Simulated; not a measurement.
# What r²SCAN and CCSD(T) cost for C5H5BFN

C5H5BFN (SMILES Bc1cccnc1F) has 13 atoms, and is taken here as neutral and with spin multiplicity 1. A run at the CCSD(T)/def2-SVP level (137 basis functions) took 17 s, on 2 threads of an Intel Xeon 6975P-C (Granite Rapids). Every run below took under a minute.

Neighbour distances include: C–F 1.33 Å, C–N 1.31 to 1.34 Å, C–C 1.39 to 1.42 Å, B–C 1.54 Å. Single points, computed with an electronic-structure code. Each one ran with 2 threads of an Intel Xeon 6975P-C (Granite Rapids).

| Method | Basis | Energy (hartree) | Correlation energy (hartree) | Wall time | Notes |
| --- | --- | --- | --- | --- | --- |
| MP2 | def2-TZVPP (318 functions) | −372.26263 | −1.30974 | 9.3 s | 8 frozen orbitals |
| CCSD(T) | def2-SVP (137 functions) | −371.67136 | −1.14299 | 17 s | 8 frozen orbitals |

No cost ratio is given, since the runs differ in settings.

Another geometry was used too. Neighbour distances include: C–F 1.34 Å, C–N 1.31 to 1.32 Å, C–C 1.38 to 1.40 Å, B–C 1.55 Å. Single point, run with an electronic-structure code. Settings: def2-SVP (137 functions); no search from other starts. r²SCAN-D4 took 1.6 s on 2 threads of an Intel Xeon 6975P-C (Granite Rapids). Result: energy −372.48416 hartree, HOMO–LUMO gap 3.71 eV.

The CCSD(T)/def2-SVP run was launched with `dft run input.yaml --threads 2 --pin off --max-ram 5220MiB --events-out events.jsonl --progress --plain --runs-dir runs`.

Each time is the wall time of a single run on a shared host, where other jobs can slow it. The times of the program are those of a development build of December 2026. Unless noted, its times include a search for a lower state from other starts. The results hold for the settings shown, and need not be converged.
